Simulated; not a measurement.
# How long does CCSD(T) take for CH4AlNSi?

CH4AlNSi has 8 atoms, and is taken here as neutral and with spin multiplicity 1. A run at the CCSD(T)/def2-TZVPP level (202 basis functions) needed 51 s, on 2 threads of an Arm Neoverse V2. Every run below took under a minute.

Neighbour distances include: Al–Si 2.26 Å, Al–N 1.76 Å, Si–C 1.75 Å, Al–C 1.88 Å. Single points, run with an electronic-structure code. Settings: def2-TZVPP (202 functions). Hardware for each run: 2 threads of an Arm Neoverse V2.
- PBE-D4: 2.3 s; energy −626.80626 hartree
- r²SCAN-D4: 5.5 s; energy −627.09786 hartree
- B3LYP-D4: 2.9 s; energy −627.25674 hartree
- PBE0-D4: 3.5 s; energy −626.85858 hartree, HOMO–LUMO gap 5.45 eV
- ωB97M-V: 11 s; energy −627.12569 hartree
- CCSD(T) (12 frozen orbitals): 51 s; energy −626.12469 hartree, correlation energy −0.62096 hartree

With matching settings and hardware, r²SCAN-D4 took about 2.4 times as long as PBE-D4, ωB97M-V about 4.8 times and CCSD(T) about 22 times.

The CCSD(T) run was launched with `dft run in.yaml --threads 2 --pin off --events-out ev --progress --plain --max-ram 4352MiB`.

Each time is the wall time of a single run on a host shared with other jobs, which makes it rough. The program was a development build of December 2026, and later builds may differ in speed. Unless noted, its times include a search for a lower state from other starts. Results belong to these settings; their convergence is not shown here.
